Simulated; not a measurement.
# How long does PBE0 take for CuH4O2?

CuH4O2 has 7 atoms, and is taken here with a charge of +1 and with spin multiplicity 3, which need not be its ground state. A run at the PBE0-D4/def2-TZVP level (131 basis functions) took 5.5 s, on 4 threads of an Arm Neoverse V1. Every run below took under ten seconds.

Neighbour distances: Cu–O 1.91 Å, O–H 0.96 Å. Single points, computed with an electronic-structure code. Settings: def2-TZVP (131 functions); unrestricted; no search from other starts. Each run used 4 threads of an Arm Neoverse V1.
- PBE-D4 (started from an earlier run): 1.9 s; energy −1792.68944 hartree
- r²SCAN-D4 (started from an earlier run): 4.3 s; energy −1793.01375 hartree
- PBE0-D4: 5.5 s; energy −1792.70144 hartree

No ratio to PBE-D4 is drawn for r²SCAN-D4 or PBE0-D4, because of different settings or a start from an earlier run.

The PBE0-D4 run was launched with `dft run in.yaml --threads 4 --pin off --events-out ev --progress --plain --max-ram 3916MiB`.

Times are wall-clock times, each measured once on a host shared with other jobs, which makes it rough. The program was a development build of December 2026, and later builds may differ in speed. Results belong to these settings; their convergence is not shown here.
